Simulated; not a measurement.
Timings for AlN3H12O15: PBE and r²SCAN

The system is a periodic cell of composition AlN3H12O15. A run at the r²SCAN level (62 atoms, 3×3×3 k mesh) finished in 4.6 min, on 1 thread of an Arm Neoverse V2.

Starting cell: 62 atoms, space group C2/c, edges of 8.392, 8.392 and 8.523 Å, angles of 93.8°, 93.8° and 92.4°, 9.63 Å³ per atom. Relaxation of the atoms, computed with an electronic-structure code. Further output: populations and field gradients. Settings: plane waves to 420 eV with PAW; a 3×3×3 k mesh; no spin polarisation. PBE took 9.2 min on 1 thread of an Arm Neoverse V2. Result: gap 3.61 eV.

Cell: 62 atoms, space group C2/c, edges of 8.392, 8.392 and 8.523 Å, angles of 93.8°, 93.8° and 92.4°, 9.63 Å³ per atom. Single point with forces, stress, populations, fields on a grid and field gradients, run with an electronic-structure code. Settings: plane waves to 500 eV with PAW; a 3×3×3 k mesh; no spin polarisation. r²SCAN took 4.6 min on 1 thread of an Arm Neoverse V2. Result: gap 4.08 eV, pressure −2.8 GPa, largest force 0.666 eV/Å.

The forces show that the atoms are well away from equilibrium.

The r²SCAN run was launched with:
    dft run input.yaml --threads 1 --pin off --max-ram 3072MiB --backend cpu --events-out ev --progress --plain --runs-dir out

Times are wall-clock times, each measured once on a shared host, where other jobs can slow it. The times of the program are those of a development build of December 2026. Gaps are read on the k mesh, which can miss the band edges. The results hold for the settings shown, and need not be converged.
